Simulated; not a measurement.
# Ag6Zn at 5 levels of theory: results, times and hardware

Ag6Zn has 7 atoms, and is taken here with a charge of −1 and with spin multiplicity 2. A run at the RPA@PBE/def2-TZVPD level (291 basis functions) needed 72 s, on 4 threads of an Arm Neoverse V1, building on an earlier run. Every run below took under five minutes.

Neighbour distances: Ag–Ag 2.73 to 2.77 Å, Ag–Zn 2.62 to 2.72 Å. Single points, computed with an electronic-structure code. Settings: unrestricted; no search from other starts; core potential; started from an earlier run. Each one ran with 4 threads of an Arm Neoverse V1.

| Method | Basis | Energy (hartree) | Correlation energy (hartree) | Wall time | Notes |
| --- | --- | --- | --- | --- | --- |
| PBE-D4 | def2-SVP (217 functions) | −2660.95833 | – | 16 s | also forces |
| r²SCAN-D4 | def2-SVP (217 functions) | −2661.42573 | – | 37 s |  |
| PBE0-D4 | def2-SVP (217 functions) | −2660.84373 | – | 30 s |  |
| MP2 | def2-TZVPD (291 functions) | −2658.04174 | −3.44737 | 3.3 min | 9 frozen orbitals |
| RPA@PBE | def2-TZVPD (291 functions) | −2658.82294 | −4.41484 | 72 s | 9 frozen orbitals |

No ratio to PBE-D4/def2-SVP is drawn for the higher levels, since the runs differ in settings. ⟨S²⟩ of the unrestricted determinant reaches 1.10, against 0.75 for a pure spin state.

The RPA@PBE/def2-TZVPD run was launched with `dft run in.yaml --threads 4 --pin off --events-out ev --progress --plain --max-ram 4787MiB`.

Each time is the wall time of a single run on a shared host, where other jobs can slow it. The times of the program are those of a development build of December 2026. The results hold for the settings shown, and need not be converged.
